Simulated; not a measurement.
# How long does PBE0 take for C3H12B3P3?

C3H12B3P3 has 21 atoms, and is taken here with a charge of +1 and with spin multiplicity 2. A run at the PBE0-D4/def2-TZVP level (369 basis functions) finished in 9.5 s, on one NVIDIA H100 GPU and 2 threads of an AMD EPYC 7R13 (Zen 3). Every run below took under ten seconds.

Neighbour distances: B–P 1.95 Å, B–C 1.57 Å, P–H 1.44 Å, C–H 1.11 to 1.12 Å. Single points, computed with an electronic-structure code. Settings: def2-TZVP (369 functions); unrestricted; no search from other starts. Hardware for each run: one NVIDIA H100 GPU and 2 threads of an AMD EPYC 7R13 (Zen 3).

| Method | Energy (hartree) | Wall time | Notes |
| --- | --- | --- | --- |
| PBE-D4 | −1219.22231 | 5.5 s | started from an earlier run |
| PBE0-D4 | −1219.34042 | 9.5 s |  |

No ratio is drawn from the two times, since the runs differ in settings.

The PBE0-D4 run was launched with `dft run in.yaml --threads 2 --pin off --events-out ev --progress --plain --max-ram 22528MiB --backend cuda --devices 0, --max-vram 18GiB`.

Times are wall-clock times, each measured once on a host shared with other jobs, which makes it rough. Other jobs may have used the GPU too. The times of the program are those of a development build of December 2026. Results belong to these settings; their convergence is not shown here.
